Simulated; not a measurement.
# The cost of calculations on Sn3H6O9

Sn3H6O9 has 18 atoms, and is taken here as neutral and with spin multiplicity 1. A run at the PBE0-D4/def2-TZVP level (465 basis functions) finished in 32 s, on 4 threads of an Arm Neoverse V2. Every run below took under a minute.

Neighbour distances include: Sn–Sn 2.92 Å, Sn–O 2.08 to 2.43 Å, O–O 1.43 to 1.47 Å, Sn–H 1.74 Å. Single points, run with an electronic-structure code. Settings: def2-TZVP (465 functions); no search from other starts; core potential. Each one ran with 4 threads of an Arm Neoverse V2.
- PBE-D4 (started from an earlier run; also forces): 15 s; energy −1323.02747 hartree, HOMO–LUMO gap 2.70 eV, dipole 3.81 D
- r²SCAN-D4 (started from an earlier run): 24 s; energy −1323.60387 hartree, HOMO–LUMO gap 3.14 eV
- PBE0-D4: 32 s; energy −1322.97675 hartree, HOMO–LUMO gap 4.64 eV

No ratio to PBE-D4 is drawn for r²SCAN-D4 or PBE0-D4, since the runs differ in settings.

The PBE0-D4 run was launched with `dft run in.yaml --threads 4 --pin off --events-out ev --progress --plain --max-ram 6963MiB`.

Each time is the wall time of a single run on a host shared with other jobs, which makes it rough. The program was a development build of December 2026, and later builds may differ in speed. The results hold for the settings shown, and need not be converged.
